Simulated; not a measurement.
Ti16AlSi32 at 3 levels of theory: results, times and hardware

The system is a supercell of composition Ti16AlSi32. A run at the r²SCAN level (49 atoms, 2×2×2 k mesh) needed 15 s, on 8 threads of an Intel Xeon 6975P-C (Granite Rapids). Every run below took under a minute.

Cell: 49 atoms, edges of 9.568, 9.568 and 9.814 Å, angles of 104.3°, 104.3° and 119.7°, 13.89 Å³ per atom. Single points with forces, run with an electronic-structure code. Settings: a 2×2×2 k mesh; no spin polarisation. Hardware for each run: 8 threads of an Intel Xeon 6975P-C (Granite Rapids).

Method  Basis                         Gap (eV)  Largest force (eV/Å)  Wall time
LDA     PAW (an earlier set), 420 eV  none      0.084                 6.8 s
PBEsol  PAW (an earlier set), 420 eV  none      0.048                 5.7 s
r²SCAN  PAW (an earlier set), 500 eV  none      0.122                 15 s

No ratio to LDA is drawn for r²SCAN, since the runs differ in settings.

The r²SCAN run was launched with:
    dft run input.yaml --threads 8 --pin off --max-ram 18841MiB --backend cpu --events-out ev --progress --plain --runs-dir out

Each time is the wall time of a single run on a shared host, where other jobs can slow it. The times of the program are those of a development build of December 2026. Results belong to these settings; their convergence is not shown here.
